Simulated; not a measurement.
Ta2Se4: results and run times by method

The system is a sheet of composition Ta2Se4. A run at the r²SCAN level (6 atoms, 12×12×1 k mesh) needed 8.7 min, on 1 thread of an Intel Xeon at 2.5 GHz (Skylake/Cascade Lake). Every run below took under ten minutes.

Cell: 6 atoms, edges of 3.440, 3.440 and 43.918 Å, angles of 90°, 90° and 120°. Single points with forces, stress, bands on a path, DOS, Bader charges and populations, run with an electronic-structure code. Settings: a 12×12×1 k mesh; no spin polarisation. Hardware for each run: 1 thread of an Intel Xeon at 2.5 GHz (Skylake/Cascade Lake).

Method      Basis        Gap (eV)  Largest force (eV/Å)  Wall time  Notes
PBE-D3(BJ)  PAW, 420 eV  none      0.004                 5.2 min
r²SCAN      PAW, 500 eV  none      0.375                 8.7 min    also fields on a grid

No ratio is drawn from the two times, since the runs differ in settings.

The r²SCAN run was launched with:
    dft run input.yaml --threads 1 --pin off --max-ram 2560MiB --backend cpu --events-out ev --progress --plain --runs-dir out

Each time is the wall time of a single run on a host shared with other jobs, which makes it rough. The program was a development build of December 2026, and later builds may differ in speed. The results hold for the settings shown, and need not be converged.
